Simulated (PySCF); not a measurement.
# C4H11NS2Si at 2 levels of theory: results, times and hardware

C4H11NS2Si (SMILES CN(C)[SiH]1SCCS1) has 19 atoms, and is taken here as neutral and with spin multiplicity 1. An NMR calculation at the PBE0/pcSseg-1 level (212 basis functions) needed 75 s in PySCF, on 1 thread of an Arm Neoverse N1. Every run below took under five minutes.

Neighbour distances include: Si–S 2.15 to 2.16 Å, C–S 1.83 Å, Si–N 1.72 Å, C–N 1.44 Å. TDDFT calculation with polarisability, computed with PySCF 2.14.0 (with in-house routines). Settings: def2-SVPD (266 functions); density fitting; continuum solvent, chloroform. ωB97X-D (6 singlets) took 2.2 min on 1 thread of an Arm Neoverse N1. Result: lowest singlet excitation 5.39 eV, HOMO–LUMO gap 9.70 eV.

The geometry is the same as above. NMR calculation, computed with PySCF 2.14.0 (with in-house routines). Settings: pcSseg-1 (212 functions); density fitting; continuum solvent, chloroform. PBE0 took 75 s on 1 thread of an Arm Neoverse N1. Result: mean C shielding 145.3 ppm, mean H shielding 28.29 ppm, HOMO–LUMO gap 6.42 eV.

Times are wall-clock times, each measured once on a shared host, where other jobs can slow it. Results belong to these settings; their convergence is not shown here.
